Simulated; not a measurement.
# How long does PBE0 take for C40H26N8?

C40H26N8 (SMILES c1ccc(-c2ccc(-c3ccc(-c4ccc(-c5ccc(-c6ccc(-c7ccc(-c8cccnc8)nc7)nc6)nc5)nc4)nc3)nc2)nc1) has 74 atoms, and is taken here as neutral and with spin multiplicity 1. A run at the PBE0-D4/def2-SVP level (802 basis functions) needed 8.0 s, on one NVIDIA H100 GPU and 4 threads of an AMD EPYC 7R13 (Zen 3), building on an earlier run.

Neighbour distances: C–N 1.33 to 1.35 Å, C–C 1.39 to 1.48 Å, C–H 1.10 to 1.11 Å. Single points, computed with an electronic-structure code. Settings: def2-SVP (802 functions); no search from other starts; density fitting; started from an earlier run. Each one ran with one NVIDIA H100 GPU and 4 threads of an AMD EPYC 7R13 (Zen 3).

| Method | Energy (hartree) | HOMO–LUMO gap (eV) | Dipole (D) | Wall time | Notes |
| --- | --- | --- | --- | --- | --- |
| PBE-D4 | −1974.25715 | 2.14 | – | 4.9 s |  |
| r²SCAN-D4 | −1975.45131 | 2.35 | 9.89 | 21 s | also forces |
| PBE0-D4 | −1974.35611 | 3.59 | – | 8.0 s |  |

No ratio to PBE-D4 is drawn for r²SCAN-D4 or PBE0-D4, because of different settings or a start from an earlier run.

The PBE0-D4 run was launched with `dft run in.yaml --threads 4 --pin off --events-out ev --progress --plain --max-ram 66560MiB --backend cuda --devices 0, --max-vram 37GiB`.

Times are wall-clock times, each measured once on a host shared with other jobs, which makes it rough. Other jobs may have used the GPU too. The times of the program are those of a development build of December 2026. Results belong to these settings; their convergence is not shown here.
